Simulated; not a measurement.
# CHSbSi at 2 levels of theory: results, times and hardware

CHSbSi has 4 atoms, and is taken here as neutral and with spin multiplicity 3, which need not be its ground state. A run at the r²SCAN-D4/def2-SVP level (63 basis functions) needed 4.2 s, on 1 thread of an Arm Neoverse V2. Every run below took under ten seconds.

Neighbour distances: C–Sb 2.10 Å, Si–C 1.76 Å, C–H 1.08 Å. Single points, computed with an electronic-structure code. Settings: unrestricted. Hardware for each run: 1 thread of an Arm Neoverse V2.
- r²SCAN-D4 (def2-SVP, 63 functions; no search from other starts; core potential): 4.2 s; energy −568.26862 hartree
- HF (STO-3G, 42 functions): 5.1 s; energy −6574.85508 hartree

No cost ratio is given, since the runs differ in settings. ⟨S²⟩ of the unrestricted determinant reaches 2.56, against 2.00 for a pure spin state.

The r²SCAN-D4/def2-SVP run was launched with `dft run input.yaml --threads 1 --pin off --max-ram 2610MiB --events-out events.jsonl --progress --plain --runs-dir runs`.

Each time is the wall time of a single run on a host shared with other jobs, which makes it rough. The program was a development build of December 2026, and later builds may differ in speed. Unless noted, its times include a search for a lower state from other starts. Results belong to these settings; their convergence is not shown here.
